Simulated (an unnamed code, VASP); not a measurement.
# AuPF6 at 2 levels of theory: results, times and hardware

The system is a crystal of composition AuPF6. A relaxation of cell and atoms at the r²SCAN level (8 atoms, 4×4×4 k mesh) took 62 s in the unnamed code, on 1 thread of an Intel Xeon Platinum 8488C (Sapphire Rapids).

Starting cell: 8 atoms, space group R-3, edges of 4.581 Å, angles of 97.5°, 11.68 Å³ per atom. Relaxation of cell and atoms, computed with the unnamed code. Settings: plane waves to 500 eV with PAW; a 4×4×4 k mesh; no spin polarisation. r²SCAN took 62 s on 1 thread of an Intel Xeon Platinum 8488C (Sapphire Rapids). Result: relaxed volume 12.12 Å³/atom, gap 2.04 eV.

Another cell: 8 atoms, space group R-3, edges of 5.137 Å, angles of 103.6°, 15.23 Å³ per atom. Single point with forces and stress, run with VASP 6.6.1. Settings: plane waves to 600 eV with PAW (Au, F, P); a 4×4×4 k mesh; no spin polarisation; PBE with 1 MPI rank on an AMD EPYC (Zen 5). Result: gap 1.76 eV, pressure 0.0 GPa, largest force 0.103 eV/Å.

The r²SCAN run was launched with `dft run input.yaml --threads 1 --pin off --max-ram 2560MiB --backend cpu --events-out ev --progress --plain --runs-dir out`.

Times are wall-clock times, each measured once on a host shared with other jobs, which makes it rough. The times of the unnamed code are those of a development build of December 2026. Gaps are read on the k mesh, which can miss the band edges. The results hold for the settings shown, and need not be converged.
